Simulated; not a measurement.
Timings for SrY2S4: PBEsol and r²SCAN

The system is a crystal of composition SrY2S4. A relaxation of cell and atoms at the r²SCAN+rVV10 level (7 atoms, 4×6×4 k mesh) finished in 82 s, on 4 threads of an Arm Neoverse V1.

Starting cell: 7 atoms, space group P2/m, edges of 6.715, 3.986 and 7.189 Å, angles of 90°, 107.5° and 90°, 26.22 Å³ per atom. Relaxation of cell and atoms, computed with an electronic-structure code. Further output: fields on a grid. Settings: plane waves to 500 eV with PAW; a 4×6×4 k mesh; no spin polarisation. r²SCAN+rVV10 took 82 s on 4 threads of an Arm Neoverse V1. Result: relaxed volume 26.79 Å³/atom, gap 1.92 eV.

Starting cell: 7 atoms, space group P1, edges of 6.695, 3.960 and 7.178 Å, angles of 90.3°, 108.8° and 88.8°, 25.73 Å³ per atom. Relaxation of cell and atoms, run with an electronic-structure code. Settings: plane waves to 420 eV with PAW; a 4×4×4 k mesh; no spin polarisation. PBEsol took 39 s on 4 threads of an Arm Neoverse V1. Result: relaxed volume 26.22 Å³/atom, gap 1.42 eV.

The r²SCAN+rVV10 run was launched with:
    dft run input.yaml --threads 4 --pin off --max-ram 4608MiB --backend cpu --events-out ev --progress --plain --runs-dir out

Times are wall-clock times, each measured once on a host shared with other jobs, which makes it rough. The program was a development build of December 2026, and later builds may differ in speed. Gaps are read on the k mesh, which can miss the band edges. Results belong to these settings; their convergence is not shown here.
